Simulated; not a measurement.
# How long does r²SCAN take for PI2?

The system is a crystal of composition PI2. A relaxation of cell and atoms at the r²SCAN+rVV10 level (6 atoms, 4×4×6 k mesh) needed 2.5 min, on 2 threads of an AMD EPYC (Zen 3).

Starting cell: 6 atoms, space group P4_2/mnm, edges of 7.062, 7.062 and 3.797 Å, angles of 90°, 31.56 Å³ per atom. Relaxation of cell and atoms, run with an electronic-structure code. Settings: plane waves to 500 eV with PAW; a 4×4×6 k mesh; no spin polarisation. r²SCAN+rVV10 took 2.5 min on 2 threads of an AMD EPYC (Zen 3). Result: relaxed volume 32.93 Å³/atom, no gap.

Starting cell: 6 atoms, space group P1, edges of 7.053, 7.150 and 3.841 Å, angles of 90.9°, 89.7° and 90.2°, 32.28 Å³ per atom. Relaxation of cell and atoms, run with an electronic-structure code. Settings: plane waves to 420 eV with PAW; a 4×4×4 k mesh; no spin polarisation. PBEsol took 9.6 min on 2 threads of an AMD EPYC (Zen 3). Result: relaxed volume 34.39 Å³/atom, no gap.

The r²SCAN+rVV10 run was launched with `dft run input.yaml --threads 2 --pin off --max-ram 2211MiB --backend cpu --events-out ev --progress --plain --runs-dir out`.

Times are wall-clock times, each measured once on a host shared with other jobs, which makes it rough. The times of the program are those of a development build of December 2026. The results hold for the settings shown, and need not be converged.
